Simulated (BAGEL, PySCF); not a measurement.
# What HF and CCSD cost for C3H4OS

C3H4OS (SMILES O=[SH]C1=CC1) has 9 atoms, and is taken here as neutral and with spin multiplicity 1. A run at the CCSD/cc-pVDZ level (99 basis functions) needed 45 s in PySCF, on 1 thread of an Intel Xeon at 2.5 GHz (Skylake/Cascade Lake). Every run below took under a minute.

Neighbour distances include: S–O 1.46 Å, C–S 1.79 Å, C–C 1.30 to 1.51 Å, S–H 1.43 Å. Single points, computed with PySCF 2.14.0. Hardware for each run: 1 thread of an Intel Xeon at 2.5 GHz (Skylake/Cascade Lake).
- HF (6-31+G*, 102 functions; density fitting with cc-pvdz-jkfit): 2.7 s; energy −588.11698 hartree, HOMO–LUMO gap 11.68 eV, dipole 4.44 D
- CCSD (cc-pVDZ, 99 functions; 9 frozen orbitals; Cartesian functions): 45 s; energy −588.90152 hartree, correlation energy −0.76212 hartree

No cost ratio is given, since the runs differ in settings.

The geometry is the same as above. Single points, run with BAGEL 1.2.2. Settings: cc-pVDZ (94 functions); density fitting with qzvpp-jkfit. Each run used 1 thread of an Arm Neoverse V2.
- HF: 1.8 s; energy −588.13708 hartree, HOMO–LUMO gap 12.99 eV, dipole 4.13 D
- PBE0: 12 s; energy −589.61304 hartree, HOMO–LUMO gap 6.03 eV, dipole 3.42 D

No ratio is drawn from the two times, because of a very short run.

The CCSD/cc-pVDZ run was launched with `OMP_NUM_THREADS=1 python calc.py`.

Each time is the wall time of a single run on a host shared with other jobs, which makes it rough. The results hold for the settings shown, and need not be converged.
